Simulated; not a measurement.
# How long does PBE0 take for Na4H5?

Na4H5 has 9 atoms, and is taken here with a charge of +1 and with spin multiplicity 1. A run at the PBE0-D4/def2-TZVP level (158 basis functions) finished in 2.2 s, on 4 threads of an Arm Neoverse V1, building on an earlier run. Every run below took under ten seconds.

Neighbour distances: Na–Na 3.30 to 3.61 Å, Na–H 2.04 to 2.25 Å, H–H 0.77 Å. No bond of normal length joins Na4H3 and H2, which come within 2.62 Å. Single points, computed with an electronic-structure code. Settings: def2-TZVP (158 functions); no search from other starts; started from an earlier run. Each one ran with 4 threads of an Arm Neoverse V1.
- PBE-D4: 1.8 s; energy −651.48274 hartree, HOMO–LUMO gap 1.33 eV
- r²SCAN-D4: 3.3 s; energy −651.83693 hartree, HOMO–LUMO gap 2.07 eV
- PBE0-D4: 2.2 s; energy −651.54711 hartree, HOMO–LUMO gap 2.90 eV

No ratio to PBE-D4 is drawn for r²SCAN-D4 or PBE0-D4, because of a start from an earlier run.

The PBE0-D4 run was launched with `dft run in.yaml --threads 4 --pin off --events-out ev --progress --plain --max-ram 3916MiB`.

Each time is the wall time of a single run on a host shared with other jobs, which makes it rough. The times of the program are those of a development build of December 2026. Results belong to these settings; their convergence is not shown here.
